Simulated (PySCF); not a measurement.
# Timings for C2H8BNO: PBE, B3LYP and more

C2H8BNO (SMILES C=CO[BH2-][NH3+]) has 13 atoms, and is taken here as neutral and with spin multiplicity 1. An NMR calculation at the B3LYP/pcSseg-2 level (292 basis functions) needed 53 s in PySCF, on 1 thread of an Arm Neoverse V1.

Neighbour distances include: C–O 1.34 Å, B–O 1.44 Å, C–C 1.34 Å, B–N 1.66 Å. NMR calculations, run with PySCF 2.14.0 (with in-house routines). Settings: pcSseg-2 (292 functions); density fitting. Each one ran with 1 thread of an Arm Neoverse V1.

| Method | Mean C shielding (ppm) | Mean H shielding (ppm) | HOMO–LUMO gap (eV) | Wall time |
| --- | --- | --- | --- | --- |
| OPBE | 60.1 | 27.58 | 3.83 | 54 s |
| PBE | 50.6 | 27.56 | 3.79 | 56 s |
| B3LYP | 48.5 | 27.79 | 5.15 | 53 s |
| CAM-B3LYP | 48.7 | 27.72 | 7.72 | 51 s |
| PBE0 | 53.1 | 27.63 | 5.72 | 46 s |

At the same numerical settings on the same kind of machine, PBE0 took about 0.83 times as long as PBE. A ratio under one can come from fewer iterations or a quieter host.

Each time is the wall time of a single run on a shared host, where other jobs can slow it. Results belong to these settings; their convergence is not shown here.
